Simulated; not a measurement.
# Timings for C6H6BN: HF and r²SCAN

C6H6BN (SMILES Bc1cccn1C#C) has 14 atoms, and is taken here as neutral and with spin multiplicity 1. A run at the r²SCAN-D4/def2-SVP level (142 basis functions) finished in 1.6 s, on 2 threads of an Intel Xeon 6975P-C (Granite Rapids).

Neighbour distances include: C–N 1.34 to 1.39 Å, C–C 1.20 to 1.40 Å, B–C 1.51 Å, C–H 1.05 to 1.07 Å. Single points, run with an electronic-structure code. Each one ran with 2 threads of an Intel Xeon 6975P-C (Granite Rapids).

| Method | Basis | Energy (hartree) | HOMO–LUMO gap (eV) | Wall time | Notes |
| --- | --- | --- | --- | --- | --- |
| r²SCAN-D4 | def2-SVP (142 functions) | −311.32870 | 3.82 | 1.6 s | no search from other starts |
| HF | STO-3G (46 functions) | −305.90328 | – | 0.22 s |  |

No ratio is drawn from the two times, since the runs differ in settings.

The r²SCAN-D4/def2-SVP run was launched with `dft run input.yaml --threads 2 --pin off --max-ram 5220MiB --events-out events.jsonl --progress --plain --runs-dir runs`.

Times are wall-clock times, each measured once on a host shared with other jobs, which makes it rough. The program was a development build of December 2026, and later builds may differ in speed. Unless noted, its times include a search for a lower state from other starts. The results hold for the settings shown, and need not be converged.
